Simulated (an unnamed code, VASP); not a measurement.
# MnCd: results and run times by method

The system is a crystal of composition MnCd. A run at the r²SCAN+U level (2 atoms, 8×8×8 k mesh) needed 88 s in VASP, with 1 MPI rank on an AMD EPYC 7R13 (Zen 3).

Starting cell: 2 atoms, space group Pm-3m, edges of 3.212 Å, angles of 90°, 16.57 Å³ per atom. Relaxation of cell and atoms, run with the unnamed code. Further output: populations. Settings: plane waves to 420 eV with PAW; a 14×14×14 k mesh; spin-polarised; PBEsol. Result: relaxed volume 16.69 Å³/atom, no gap, net moment 3.60 μB.

Another cell: 2 atoms, space group Pm-3m, edges of 3.372 Å, angles of 90°, 19.18 Å³ per atom. Single point with fields on a grid, run with VASP 6.6.1. Settings: plane waves to 550 eV with PAW (Cd, Mn_pv); an 8×8×8 k mesh; no spin polarisation. r²SCAN+U (U = 8.21 eV on Cd) took 88 s with 1 MPI rank on an AMD EPYC 7R13 (Zen 3). Result: no gap, pressure −19.5 GPa.

The time of r²SCAN+U includes a first step with PBE, which took 16 s.

Each step of the r²SCAN+U run was launched with `mpirun -np 1 vasp_std > vasp.out`.

Times are wall-clock times, each measured once on a shared host, where other jobs can slow it. The unnamed code was a development build of December 2026. The results hold for the settings shown, and need not be converged.
